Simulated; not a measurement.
ZnNH3Cl5: results and run times by method

ZnNH3Cl5 has 10 atoms, and is taken here with a charge of −3 and with spin multiplicity 1. A run at the RPA@PBE/def2-TZVPD level (345 basis functions) took 13 s, on 4 threads of an Intel Xeon at 2.7 GHz, building on an earlier run. Every run below took under a minute.

Neighbour distances: Zn–Cl 2.28 Å, Zn–N 2.13 Å, N–H 1.02 Å. No bond of normal length joins ZnNH3Cl3, Cl and Cl, which come within 19.50 Å. Single points, run with an electronic-structure code. Settings: no search from other starts. Each run used 4 threads of an Intel Xeon at 2.7 GHz.

Method     Basis                       Energy (hartree)  Correlation energy (hartree)  HOMO–LUMO gap (eV)  Wall time  Notes
BLYP-D4    def2-TZVPD (345 functions)  −4137.47684       –                             1.98                8.0 s      started from an earlier run
PBE-D4     def2-TZVPD (345 functions)  −4136.13656       –                             2.08                6.0 s      started from an earlier run
B97M-V     def2-TZVPD (345 functions)  −4136.45018       –                             2.52                16 s       started from an earlier run
r²SCAN-D4  def2-TZVPD (345 functions)  −4137.21868       –                             2.91                11 s       started from an earlier run
HF         6-31G (107 functions)       −4131.36881       –                             10.73               1.9 s
B3LYP-D4   6-31G (107 functions)       −4136.95980       –                             3.71                2.5 s
PBE0-D4    def2-TZVPD (345 functions)  −4136.34604       –                             3.91                15 s
MP2        def2-TZVPD (345 functions)  −4133.53441       −1.62280                      –                   13 s       35 frozen orbitals; started from an earlier run
RPA@PBE    def2-TZVPD (345 functions)  −4134.29517       −2.49041                      –                   13 s       35 frozen orbitals; started from an earlier run

With matching settings and hardware, B3LYP-D4/6-31G took about 1.3 times as long as HF/6-31G. No ratio to HF/6-31G is drawn for PBE0-D4/def2-TZVPD, MP2/def2-TZVPD or RPA@PBE/def2-TZVPD, since the runs differ in settings. The highest filled level lies above zero in at least one run, where the extra charge is then held only by the finite basis.

The RPA@PBE/def2-TZVPD run was launched with:
    dft run in.yaml --threads 4 --pin off --events-out ev --progress --plain --max-ram 4787MiB

Times are wall-clock times, each measured once on a host shared with other jobs, which makes it rough. The program was a development build of December 2026, and later builds may differ in speed. Results belong to these settings; their convergence is not shown here.
